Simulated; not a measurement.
# C5H2BrNSe at 4 levels of theory: results, times and hardware

C5H2BrNSe (SMILES N#Cc1cc(Br)c[se]1) has 10 atoms, and is taken here as neutral and with spin multiplicity 1. A run at the CCSD(T)/def2-SVP level (158 basis functions) took 3.4 min, on 2 threads of an Intel Xeon at 2.5 GHz (Skylake/Cascade Lake).

Neighbour distances include: C–Br 1.89 Å, C–Se 1.86 to 1.89 Å, C–N 1.16 Å, C–C 1.37 to 1.43 Å. Single points, computed with an electronic-structure code. Hardware for each run: 2 threads of an Intel Xeon at 2.5 GHz (Skylake/Cascade Lake).
- PBE0 (def2-SVPD, 218 functions; also forces): 32 s; energy −5220.51706 hartree, HOMO–LUMO gap 5.11 eV, dipole 3.71 D
- MP2 (def2-TZVPP, 310 functions; 24 frozen orbitals): 75 s; energy −5218.76850 hartree, correlation energy −1.51197 hartree
- CCSD(T) (def2-SVP, 158 functions; 24 frozen orbitals): 3.4 min; energy −5217.69361 hartree, correlation energy −1.32891 hartree

No ratio to PBE0/def2-SVPD is drawn for MP2/def2-TZVPP or CCSD(T)/def2-SVP, since the runs differ in settings.

Another geometry was used too. Neighbour distances include: C–Br 1.90 Å, C–Se 1.85 to 1.88 Å, C–N 1.15 Å, C–C 1.36 to 1.41 Å. Single point, computed with an electronic-structure code. Settings: def2-SVP (158 functions); no search from other starts. r²SCAN-D4 took 7.5 s on 2 threads of an Intel Xeon at 2.5 GHz (Skylake/Cascade Lake). Result: energy −5221.22083 hartree, HOMO–LUMO gap 3.66 eV.

The CCSD(T)/def2-SVP run was launched with `dft run input.yaml --threads 2 --pin off --max-ram 5220MiB --events-out events.jsonl --progress --plain --runs-dir runs`.

Each time is the wall time of a single run on a host shared with other jobs, which makes it rough. The times of the program are those of a development build of December 2026. Unless noted, its times include a search for a lower state from other starts. The results hold for the settings shown, and need not be converged.
